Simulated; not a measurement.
What PBE and CCSD(T) cost for MgBH2

MgBH2 has 4 atoms, and is taken here as neutral and with spin multiplicity 2. A run at the CCSD(T)/def2-QZVPP level (180 basis functions) finished in 12 s, on 4 threads of an Arm Neoverse V1. Every run below took under a minute.

Neighbour distances: Mg–B 2.20 Å, Mg–H 1.70 Å, B–H 1.19 Å. The geometry need not be a minimum. Single points, computed with an electronic-structure code.

Method          Basis                       Energy (hartree)  Correlation energy (hartree)  Wall time  Hardware                         Notes
LDA             6-31G (26 functions)        −224.68978        –                             0.66 s     1 thread, Intel Xeon at 2.8 GHz  unrestricted
PBE             6-31G (26 functions)        −225.78733        –                             1.1 s      1 thread, Intel Xeon at 2.8 GHz  unrestricted
r²SCAN          6-31G (26 functions)        −225.91443        –                             2.5 s      1 thread, Intel Xeon at 2.8 GHz  unrestricted
HF              6-31G (26 functions)        −225.31163        –                             0.36 s     1 thread, Intel Xeon at 2.8 GHz  unrestricted
B3LYP           6-31G (26 functions)        −225.99435        –                             1.2 s      1 thread, Intel Xeon at 2.8 GHz  unrestricted
PBE0            6-31G (26 functions)        −225.81652        –                             0.93 s     1 thread, Intel Xeon at 2.8 GHz  unrestricted
ωB97M-V         6-31G (26 functions)        −225.92881        –                             5.5 s      1 thread, Intel Xeon at 2.8 GHz  unrestricted
B2PLYP          6-31G (26 functions)        −225.79835        –                             1.1 s      1 thread, Intel Xeon at 2.8 GHz  6 frozen orbitals; unrestricted
MP2             6-31G (26 functions)        −225.36947        −0.05942                      0.36 s     1 thread, Arm Neoverse V2        no frozen orbitals; restricted open-shell; also forces
RPA@PBE         6-31G (26 functions)        −225.44411        −0.14302                      1.4 s      1 thread, Intel Xeon at 2.8 GHz  6 frozen orbitals; unrestricted
SC-NEVPT2(3,3)  6-31G (26 functions)        −225.36915        –                             0.97 s     1 thread, Intel Xeon at 2.8 GHz  frozen core; restricted open-shell
CCSD(T)         6-31G (26 functions)        −225.38922        −0.07758                      0.87 s     1 thread, Intel Xeon at 2.8 GHz  6 frozen orbitals; unrestricted
CCSD(T)         def2-QZVPP (180 functions)  −225.51304        −0.15351                      12 s       4 threads, Arm Neoverse V1       6 frozen orbitals; unrestricted
CCSDT(Q)        6-31G (26 functions)        −225.38991        −0.07828                      3.0 s      1 thread, Intel Xeon at 2.8 GHz  6 frozen orbitals; unrestricted
CCSDTQ          6-31G (26 functions)        −225.38993        −0.07988                      24 s       1 thread, Intel Xeon at 2.8 GHz  6 frozen orbitals; restricted open-shell
full CI         6-31G (26 functions)        −225.38994        –                             14 s       1 thread, Intel Xeon at 2.8 GHz  6 frozen orbitals; restricted open-shell

No ratio to PBE/6-31G is drawn for the higher levels, because of different hardware or settings or searches for a lower state. CCSDT(Q)/6-31G lies 0.69 millihartree below CCSD(T)/6-31G.

The CCSD(T)/def2-QZVPP run was launched with:
    dft run in.yaml --threads 4 --pin off --events-out ev --progress --plain --max-ram 9574MiB

Each time is the wall time of a single run on a shared host, where other jobs can slow it. The times of the program are those of a development build of December 2026. Unless noted, its times include a search for a lower state from other starts. Results belong to these settings; their convergence is not shown here.
